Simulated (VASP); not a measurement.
# What PBE and r²SCAN cost for Li16NO7

The system is a supercell of composition Li16NO7 with a charge of −1 per cell. A run at the r²SCAN level (24 atoms, 4×4×4 k mesh) finished in 19 min in VASP, with 1 MPI rank on an AMD EPYC (Zen 5).

Cell: 24 atoms, edges of 6.520 Å, angles of 60°, 8.16 Å³ per atom. Single points with forces and stress, run with VASP 6.6.1. Settings: a 4×4×4 k mesh; no spin polarisation. Each one ran with 1 MPI rank on an AMD EPYC (Zen 5).
- PBE (plane waves to 650 eV with PAW (Li_sv, N, O); also fields on a grid): 3.0 min; largest force 0.007 eV/Å
- r²SCAN (plane waves to 720 eV with PAW (Li_sv, N, O); also field gradients): 19 min; largest force 0.058 eV/Å

No ratio is drawn from the two times, since the runs differ in settings. The time of r²SCAN includes a first step with PBE, which took 3.9 min.

Each step of the r²SCAN run was launched with `mpirun -np 1 vasp_std > vasp.out`.

Each time is the wall time of a single run on a host shared with other jobs, which makes it rough. Results belong to these settings; their convergence is not shown here.
